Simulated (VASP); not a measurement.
# The cost of calculations on TiAl3

The system is a slab of composition TiAl3. A run at the r²SCAN level (4 atoms, 9×9×1 k mesh) took 2.5 min in VASP, with 1 MPI rank on an Intel Xeon Platinum 8559C (Emerald Rapids). Every run below took under five minutes.

Cell: 4 atoms, edges of 3.824, 3.824 and 17.141 Å, angles of 90°. Single point with forces and stress, run with VASP 6.6.1. Settings: plane waves to 520 eV with PAW (Al, Ti_sv); a 9×9×1 k mesh; no spin polarisation. r²SCAN took 2.5 min with 1 MPI rank on an Intel Xeon Platinum 8559C (Emerald Rapids). Result: no gap, largest force 1.044 eV/Å.

The forces show that the atoms are well away from equilibrium. The time of r²SCAN includes a first step with PBE, which took 28 s.

Another structure of this composition: 4 atoms, edges of 3.845, 3.845 and 17.156 Å, angles of 90°. Single point with forces and stress, run with VASP 6.6.1. Settings: plane waves to 520 eV with PAW (Al, Ti_sv); a 9×9×1 k mesh; no spin polarisation. PBE took 72 s with 1 MPI rank on an Intel Xeon Platinum 8488C (Sapphire Rapids). Result: no gap, largest force 0.978 eV/Å.

The forces show that the atoms are well away from equilibrium.

Each step of the r²SCAN run was launched with `mpirun -np 1 vasp_std > vasp.out`.

Times are wall-clock times, each measured once on a shared host, where other jobs can slow it. Results belong to these settings; their convergence is not shown here.
